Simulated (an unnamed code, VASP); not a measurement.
# The cost of calculations on Si30Sb

The system is a supercell of composition Si30Sb with a charge of −2 per cell.

Cell: 31 atoms, edges of 9.474 Å, angles of 109.5°, 21.12 Å³ per atom. Single points with forces, computed with the unnamed code. Settings: a 1×1×1 shifted k mesh; spin-polarised; total moment held. Hardware for each run: 8 threads of an AMD EPYC 9R45 (Zen 5).

| Method | Basis | Gap (eV) | Largest force (eV/Å) | Net moment (μB) | Wall time |
| --- | --- | --- | --- | --- | --- |
| LDA | PAW (an earlier set), 420 eV | 0.09 | 0.129 | 1.00 | 2.1 s |
| PBE | PAW (an earlier set), 550 eV | 0.13 | 0.008 | 1.00 | 3.1 s |
| r²SCAN | PAW (an earlier set), 500 eV | 0.27 | 0.277 | 1.00 | 5.0 s |

No ratio to PBE is drawn for r²SCAN, since the runs differ in settings.

Cell: 31 atoms, edges of 9.474 Å, angles of 109.5°, 21.12 Å³ per atom. Its atoms' positions may differ from those above. Single points with forces, stress and populations, computed with VASP 6.6.1. Settings: plane waves to 400 eV with PAW (Sb, Si); a 1×1×1 shifted k mesh; spin-polarised; symmetry off; total moment held. Each run used 1 MPI rank on an Intel Xeon (Emerald Rapids).

| Method | Largest force (eV/Å) | Net moment (μB) | Notes |
| --- | --- | --- | --- |
| PBE | 3.125 | 1.00 |  |
| B3LYP | 3.077 | 1.00 | PRECFOCK = Fast |

The forces show that the atoms are well away from equilibrium. B3LYP includes a first step with PBE.

Each step of the B3LYP run was launched with `mpirun -np 1 vasp_std > vasp.out`.

Each time is the wall time of a single run on a host shared with other jobs, which makes it rough. The unnamed code was a development build of December 2026, and later builds may differ in speed. With spin, its times can include a search for a lower state. Gaps lie between the cell's highest filled and lowest empty level on the k mesh. The 1×1×1 mesh is coarse, and a denser one would cost more. The results hold for the settings shown, and need not be converged.
